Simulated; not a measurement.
# CH4Si2 at 6 levels of theory: results, times and hardware

CH4Si2 has 7 atoms, and is taken here as neutral and with spin multiplicity 1. A run at the CCSD(T)/def2-TZVPP level (171 basis functions) needed 17 s, on 2 threads of an Arm Neoverse V2. Every run below took under a minute.

Neighbour distances include: Si–Si 2.53 Å, Si–C 1.77 Å, Si–H 1.69 Å, C–H 1.08 Å. No bond of normal length joins CH2Si2 and H2, which come within 3.06 Å. Single points, computed with an electronic-structure code. Settings: def2-TZVPP (171 functions). Each run used 2 threads of an Arm Neoverse V2.

| Method | Energy (hartree) | Correlation energy (hartree) | HOMO–LUMO gap (eV) | Wall time | Notes |
| --- | --- | --- | --- | --- | --- |
| PBE-D4 | −619.07427 | – | – | 1.4 s |  |
| r²SCAN-D4 | −619.33783 | – | – | 3.3 s |  |
| B3LYP-D4 | −619.47511 | – | – | 2.1 s |  |
| PBE0-D4 | −619.12647 | – | 4.88 | 2.2 s |  |
| ωB97M-V | −619.35659 | – | – | 7.0 s |  |
| CCSD(T) | −618.43564 | −0.46365 | – | 17 s | 11 frozen orbitals |

With matching settings and hardware, r²SCAN-D4 took about 2.3 times as long as PBE-D4, ωB97M-V about 4.8 times and CCSD(T) about 12 times.

The CCSD(T) run was launched with `dft run in.yaml --threads 2 --pin off --events-out ev --progress --plain --max-ram 4352MiB`.

Times are wall-clock times, each measured once on a host shared with other jobs, which makes it rough. The program was a development build of December 2026, and later builds may differ in speed. Unless noted, its times include a search for a lower state from other starts. Results belong to these settings; their convergence is not shown here.
